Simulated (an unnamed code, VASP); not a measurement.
How long does r²SCAN take for BeAu2?

The system is a crystal of composition BeAu2. A relaxation of cell and atoms at the r²SCAN level (3 atoms, 12×12×16 k mesh) finished in 80 s in the unnamed code, on 1 thread of an Arm Neoverse V2.

Starting cell: 3 atoms, space group P6/mmm, edges of 4.557, 4.557 and 2.684 Å, angles of 90°, 90° and 120°, 16.09 Å³ per atom. Relaxation of cell and atoms, run with the unnamed code. Settings: plane waves to 500 eV with PAW; a 12×12×16 k mesh; no spin polarisation. r²SCAN took 80 s on 1 thread of an Arm Neoverse V2. Result: relaxed volume 16.06 Å³/atom, no gap.

Starting cell: 3 atoms, space group P6/mmm, edges of 3.955, 3.955 and 3.397 Å, angles of 90°, 90° and 120°, 15.33 Å³ per atom. Relaxation of cell and atoms, run with VASP 6.6.1. Settings: plane waves to 600 eV with PAW (Au, Be); a 6×6×6 k mesh; no spin polarisation; PBEsol. Result: relaxed volume 15.73 Å³/atom, no gap.

A busy host probably lengthened the run of PBEsol.

The r²SCAN run was launched with:
    dft run input.yaml --threads 1 --pin off --max-ram 2560MiB --backend cpu --events-out ev --progress --plain --runs-dir out

Each time is the wall time of a single run on a host shared with other jobs, which makes it rough. The times of the unnamed code are those of a development build of December 2026. Results belong to these settings; their convergence is not shown here.
